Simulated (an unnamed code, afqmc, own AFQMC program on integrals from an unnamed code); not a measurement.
# How long does CCSDT(Q) take for CHAl?

CHAl has 3 atoms, and is taken here with a charge of +1 and with spin multiplicity 2. A run at the CCSDT(Q)/cc-pVTZ level (78 basis functions) needed 37 s in the unnamed code, on one NVIDIA H100 GPU and 2 threads of an AMD EPYC 7R13 (Zen 3).

Neighbour distances: Al–C 1.92 Å, Al–H 1.59 Å. Single points, computed with the unnamed code.

| Method | Basis | Energy (hartree) | Correlation energy (hartree) | Wall time | Hardware | Notes |
| --- | --- | --- | --- | --- | --- | --- |
| PBE | cc-pVDZ (37 functions) | −280.40507 | – | 5.5 s | 1 thread, Arm Neoverse V2 | unrestricted |
| r²SCAN | cc-pVDZ (37 functions) | −280.54945 | – | 10 s | 1 thread, Arm Neoverse V2 | unrestricted |
| HF | cc-pVDZ (37 functions) | −279.91390 | – | 0.72 s | 1 thread, Arm Neoverse V2 | unrestricted |
| B3LYP | cc-pVDZ (37 functions) | −280.62156 | – | 2.4 s | 1 thread, Arm Neoverse V2 | unrestricted |
| PBE0 | cc-pVDZ (37 functions) | −280.43416 | – | 2.4 s | 1 thread, Arm Neoverse V2 | unrestricted |
| ωB97M-V | cc-pVDZ (37 functions) | −280.56308 | – | 9.0 s | 1 thread, Arm Neoverse V2 | unrestricted |
| B2PLYP | cc-pVDZ (37 functions) | −280.44042 | – | 2.6 s | 1 thread, Arm Neoverse V2 | 6 frozen orbitals; unrestricted |
| B2PLYP | def2-QZVPP (157 functions) | −280.47621 | – | 2.4 s | 1 × NVIDIA H100 + 2 threads, AMD EPYC 7R13 (Zen 3) | 6 frozen orbitals; unrestricted |
| MP2 | def2-SVP (37 functions) | −279.88122 | −0.11419 | 0.69 s | 1 thread, Intel Xeon Platinum 8488C (Sapphire Rapids) | 6 frozen orbitals; restricted open-shell |
| RPA@PBE | cc-pVDZ (37 functions) | −280.13889 | −0.24474 | 7.0 s | 1 thread, Arm Neoverse V2 | 6 frozen orbitals; unrestricted |
| SC-NEVPT2(5,7) | cc-pVDZ (37 functions) | −280.01985 | – | 9.0 s | 1 thread, Arm Neoverse V2 | frozen core; restricted open-shell; also forces |
| CCSD(T) | cc-pVDZ (37 functions) | −280.04402 | −0.15647 | 1.9 s | 1 thread, Arm Neoverse V2 | 6 frozen orbitals; restricted open-shell |
| CCSDT(Q) | cc-pVDZ (37 functions) | −280.04579 | −0.15823 | 7.0 s | 1 thread, Arm Neoverse V2 | 6 frozen orbitals; restricted open-shell |
| CCSDTQ | 6-31G (24 functions) | −279.94282 | −0.10391 | 19 s | 1 thread, Intel Xeon Platinum 8488C (Sapphire Rapids) | 6 frozen orbitals; restricted open-shell |
| full CI | 6-31G (24 functions) | −279.94283 | – | 8.5 s | 1 thread, Intel Xeon Platinum 8488C (Sapphire Rapids) | 6 frozen orbitals; restricted open-shell |

No ratio to PBE/cc-pVDZ is drawn for the higher levels, because of different hardware or settings or searches for a lower state. ⟨S²⟩ of the unrestricted determinant reaches 1.59, against 0.75 for a pure spin state. CCSDT(Q)/cc-pVDZ lies 1.77 millihartree below CCSD(T)/cc-pVDZ.

The geometry is the same as above. Single point, computed with afqmc (an in-house AFQMC program). Settings: cc-pVDZ (37 functions); restricted open-shell; 7 correlated electrons; integrals made beforehand. AFQMC/CISD (phaseless, with the CISD trial state; statistical error 0.36 millihartree) result: energy −280.04607 hartree.

Another geometry was used too. Neighbour distances: Al–C 1.92 Å, Al–H 1.60 Å. Single points, computed with the unnamed code.

| Method | Basis | Energy (hartree) | Correlation energy (hartree) | Wall time | Hardware | Notes |
| --- | --- | --- | --- | --- | --- | --- |
| PBE | cc-pVTZ (78 functions) | −280.42417 | – | 8.5 s | 1 thread, AMD EPYC 7R13 (Zen 3) | unrestricted |
| CCSDT(Q) | cc-pVTZ (78 functions) | −280.08946 | −0.18634 | 37 s | 1 × NVIDIA H100 + 2 threads, AMD EPYC 7R13 (Zen 3) | 6 frozen orbitals; restricted open-shell |
| full CI | cc-pVDZ (37 functions) | −280.04499 | – | 48 s | 1 × NVIDIA H100 + 2 threads, AMD EPYC 7R13 (Zen 3) | 6 frozen orbitals; restricted open-shell |

No ratio to PBE/cc-pVTZ is drawn for CCSDT(Q)/cc-pVTZ or full CI/cc-pVDZ, since the runs differ in hardware and settings. ⟨S²⟩ of the unrestricted determinant reaches 1.53, against 0.75 for a pure spin state.

The CCSDT(Q)/cc-pVTZ run was launched with `dft run in.yaml --threads 2 --pin off --events-out ev --progress --plain --max-ram 24576MiB --backend cuda --devices 0, --max-vram 18GiB`.

Each time is the wall time of a single run on a shared host, where other jobs can slow it. Other jobs may have used the GPU too. The times of the unnamed code are those of a development build of December 2026. Unless noted, its times include a search for a lower state from other starts. Results belong to these settings; their convergence is not shown here.
